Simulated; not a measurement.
NbS4 at 7 levels of theory: results, times and hardware

NbS4 has 5 atoms, and is taken here as neutral and with spin multiplicity 4, which need not be its ground state. A run at the CCSD(T)/def2-SVP level (103 basis functions) finished in 23 s, on 4 threads of an Arm Neoverse V2, building on an earlier run. Every run below took under a minute.

Neighbour distances: Nb–S 2.15 to 3.09 Å, S–S 2.04 Å. Single points, computed with an electronic-structure code. Settings: unrestricted; no search from other starts; core potential; started from an earlier run. Hardware for each run: 4 threads of an Arm Neoverse V2.

Method      Basis                      Energy (hartree)  Correlation energy (hartree)  Wall time  Notes
PBE-D4      def2-TZVP (188 functions)  −1649.23116       –                             4.3 s
r²SCAN-D4   def2-TZVP (188 functions)  −1649.79765       –                             13 s
HSE06-D4    def2-TZVP (188 functions)  −1649.27696       –                             7.5 s
PBE0-D4     def2-TZVP (188 functions)  −1649.30585       –                             8.0 s
r²SCANh-D4  def2-TZVP (188 functions)  −1649.76715       –                             15 s
MP2         def2-TZVP (188 functions)  −1647.61699       −0.99772                      4.9 s      20 frozen orbitals
CCSD(T)     def2-SVP (103 functions)   −1646.87579       −0.83631                      23 s       20 frozen orbitals

No ratio to PBE-D4/def2-TZVP is drawn for the higher levels, because of different settings or a start from an earlier run. ⟨S²⟩ of the unrestricted determinant reaches 3.92, against 3.75 for a pure spin state.

The CCSD(T)/def2-SVP run was launched with:
    dft run in.yaml --threads 4 --pin off --events-out ev --progress --plain --max-ram 4787MiB

Times are wall-clock times, each measured once on a host shared with other jobs, which makes it rough. The program was a development build of December 2026, and later builds may differ in speed. The results hold for the settings shown, and need not be converged.
